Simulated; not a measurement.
# What PBE and CCSD(T) cost for Li3Br3

Li3Br3 has 6 atoms, and is taken here with a charge of +1 and with spin multiplicity 2. A run at the CCSD(T)/def2-SVP level (123 basis functions) needed 85 s, on 4 threads of an Arm Neoverse V1, building on an earlier run. Every run below took under five minutes.

Neighbour distances: Li–Br 2.33 Å. Single points, computed with an electronic-structure code. Settings: unrestricted; no search from other starts; started from an earlier run. Each run used 4 threads of an Arm Neoverse V1.
- PBE-D4 (def2-TZVP, 186 functions): 5.5 s; energy −7743.82048 hartree
- r²SCAN-D4 (def2-TZVP, 186 functions): 14 s; energy −7744.98804 hartree
- PBE0-D4 (def2-TZVP, 186 functions): 9.0 s; energy −7744.08751 hartree
- CCSD(T) (def2-SVP, 123 functions; 27 frozen orbitals): 85 s; energy −7739.39535 hartree, correlation energy −0.72148 hartree

No ratio to PBE-D4/def2-TZVP is drawn for r²SCAN-D4/def2-TZVP, PBE0-D4/def2-TZVP or CCSD(T)/def2-SVP, because of different settings or a start from an earlier run.

The CCSD(T)/def2-SVP run was launched with `dft run in.yaml --threads 4 --pin off --events-out ev --progress --plain --max-ram 3916MiB`.

Times are wall-clock times, each measured once on a shared host, where other jobs can slow it. The times of the program are those of a development build of December 2026. Results belong to these settings; their convergence is not shown here.
